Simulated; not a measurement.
# Timings for CH2ClFO2Si: LDA and ωB97X-V

CH2ClFO2Si (SMILES O[Si]1(F)OC1Cl) has 8 atoms, and is taken here as neutral and with spin multiplicity 3, which need not be its ground state. A run at the ωB97X-V/x2c-TZVPPall level (236 basis functions) took 42 s, on 4 threads of an AMD EPYC 7B13 (Zen 3). Every run below took under a minute.

Neighbour distances include: Si–F 1.57 Å, C–Cl 1.76 Å, Si–O 1.61 to 1.63 Å, Si–C 1.79 Å. Single point, computed with an electronic-structure code. Settings: def2-SVP (102 functions); unrestricted. LDA took 1.4 s on 4 threads of an AMD EPYC 7B13 (Zen 3). Result: energy −1034.02774 hartree.

Another geometry was used too. Neighbour distances include: Si–F 1.44 Å, C–Cl 1.62 Å, Si–O 1.48 to 1.50 Å, Si–C 1.65 Å. The geometry need not be a minimum. Single point with forces, computed with an electronic-structure code. Settings: x2c-TZVPPall (236 functions); unrestricted. ωB97X-V took 42 s on 4 threads of an AMD EPYC 7B13 (Zen 3). Result: energy −1041.24178 hartree, dipole 3.46 D.

The ωB97X-V/x2c-TZVPPall run was launched with `dft run in.yaml --threads 4 --pin off --events-out ev --progress --plain --max-ram 10444MiB`.

Each time is the wall time of a single run on a shared host, where other jobs can slow it. The program was a development build of December 2026, and later builds may differ in speed. Unless noted, its times include a search for a lower state from other starts. The results hold for the settings shown, and need not be converged.
